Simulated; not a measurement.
# How long does r²SCAN take for C4H8BNSi?

C4H8BNSi (SMILES Bc1ccc([SiH3])[nH]1) has 15 atoms, and is taken here as neutral and with spin multiplicity 1. A run at the r²SCAN-D4/def2-SVP level (142 basis functions) finished in 1.6 s, on 2 threads of an Intel Xeon 6975P-C (Granite Rapids). Every run below took under ten seconds.

Neighbour distances include: Si–C 1.87 Å, C–N 1.35 to 1.37 Å, C–C 1.39 to 1.40 Å, B–C 1.51 Å. Single points, run with an electronic-structure code. Each one ran with 2 threads of an Intel Xeon 6975P-C (Granite Rapids).

| Method | Basis | Energy (hartree) | HOMO–LUMO gap (eV) | Wall time | Notes |
| --- | --- | --- | --- | --- | --- |
| r²SCAN-D4 | def2-SVP (142 functions) | −525.88367 | 3.79 | 1.6 s | no search from other starts |
| HF | STO-3G (47 functions) | −517.97865 | – | 0.20 s |  |

No ratio is drawn from the two times, since the runs differ in settings.

The r²SCAN-D4/def2-SVP run was launched with `dft run input.yaml --threads 2 --pin off --max-ram 5220MiB --events-out events.jsonl --progress --plain --runs-dir runs`.

Each time is the wall time of a single run on a host shared with other jobs, which makes it rough. The times of the program are those of a development build of December 2026. Unless noted, its times include a search for a lower state from other starts. The results hold for the settings shown, and need not be converged.
